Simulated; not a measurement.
# The cost of calculations on Li31AlF32

The system is a supercell of composition Li31AlF32. A run at the HSE06 level (64 atoms, 1×1×1 shifted k mesh) needed 80 s, on 7 threads of an Arm Neoverse V2.

Cell: 64 atoms, edges of 8.015 Å, angles of 90°, 8.05 Å³ per atom. Single point with forces, populations and analysis of states, run with an electronic-structure code. Settings: plane waves to 420 eV with PAW; a 1×1×1 shifted k mesh; no spin polarisation; symmetry off. HSE06 took 80 s on 7 threads of an Arm Neoverse V2. Result: gap 4.63 eV, largest force 0.203 eV/Å.

Starting cell: 64 atoms, edges of 8.015 Å, angles of 90°, 8.05 Å³ per atom. Its atoms' positions may differ from those above. Relaxation of the atoms, computed with an electronic-structure code. Further output: populations. Settings: plane waves to 420 eV with PAW; a 1×1×1 shifted k mesh; no spin polarisation; symmetry off. PBEsol took 33 s on 7 threads of an Arm Neoverse V2. Result: gap 3.46 eV.

The HSE06 run was launched with `dft run in.yaml --threads 7 --pin off --max-ram 13300MiB --runs-dir r --events-out ev --progress --plain`.

Each time is the wall time of a single run on a host shared with other jobs, which makes it rough. The program was a development build of December 2026, and later builds may differ in speed. Gaps lie between the cell's highest filled and lowest empty level on the k mesh. The 1×1×1 mesh is coarse, and a denser one would cost more. The results hold for the settings shown, and need not be converged.
